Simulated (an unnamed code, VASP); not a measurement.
# YbCu2Te4: results and run times by method

The system is a crystal of composition YbCu2Te4. A run at the r²SCAN level (7 atoms, 8×8×8 k mesh) needed 2.3 h in VASP, with 1 MPI rank on an AMD EPYC (Zen 5).

Starting cell: 7 atoms, space group I-42m, edges of 6.131 Å, angles of 113.6°, 113.6° and 101.4°, 24.98 Å³ per atom. Relaxation of cell and atoms, computed with the unnamed code. Settings: plane waves to 420 eV with PAW; an 8×8×8 k mesh; no spin polarisation; PBE. Result: relaxed volume 24.69 Å³/atom, no gap.

Another cell: 7 atoms, space group I-42m, edges of 6.100 Å, angles of 113°, 113° and 102.6°, 24.69 Å³ per atom. Single point with forces and stress, run with VASP 6.6.1. Settings: plane waves to 800 eV with PAW (Cu, Te, Yb); an 8×8×8 k mesh; no spin polarisation. r²SCAN took 2.3 h with 1 MPI rank on an AMD EPYC (Zen 5). Result: no gap, pressure −1.0 GPa, largest force 0.173 eV/Å.

The time of r²SCAN includes a first step with PBE, which took 86 min.

Each step of the r²SCAN run was launched with `mpirun -np 1 vasp_std > vasp.out`.

Each time is the wall time of a single run on a shared host, where other jobs can slow it. Results belong to these settings; their convergence is not shown here.
